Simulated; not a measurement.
# Timings for C3H8O2Si: r²SCAN, CCSD(T) and more

C3H8O2Si (SMILES C[SiH](O)CC=O) has 14 atoms, and is taken here as neutral and with spin multiplicity 1. A run at the CCSD(T)/def2-SVP level (128 basis functions) took 11 s, on 2 threads of an Intel Xeon 6975P-C (Granite Rapids).

Neighbour distances include: Si–O 1.66 Å, Si–C 1.88 to 1.93 Å, C–O 1.22 Å, C–C 1.50 Å. Single points, run with an electronic-structure code. Hardware for each run: 2 threads of an Intel Xeon 6975P-C (Granite Rapids).
- MP2 (def2-TZVPP, 309 functions; 10 frozen orbitals): 7.2 s; energy −558.20776 hartree, correlation energy −1.10180 hartree
- CCSD(T) (def2-SVP, 128 functions; 10 frozen orbitals): 11 s; energy −557.64258 hartree, correlation energy −0.96355 hartree

No ratio is drawn from the two times, since the runs differ in settings.

Another geometry was used too. Neighbour distances include: Si–O 1.62 Å, Si–C 1.90 to 1.94 Å, C–O 1.21 Å, C–C 1.47 Å. Single point, computed with an electronic-structure code. Settings: def2-SVP (128 functions); no search from other starts. r²SCAN-D4 took 1.6 s on 2 threads of an Intel Xeon 6975P-C (Granite Rapids). Result: energy −558.65630 hartree, HOMO–LUMO gap 4.45 eV.

The CCSD(T)/def2-SVP run was launched with `dft run input.yaml --threads 2 --pin off --max-ram 5220MiB --events-out events.jsonl --progress --plain --runs-dir runs`.

Each time is the wall time of a single run on a shared host, where other jobs can slow it. The program was a development build of December 2026, and later builds may differ in speed. Unless noted, its times include a search for a lower state from other starts. The results hold for the settings shown, and need not be converged.
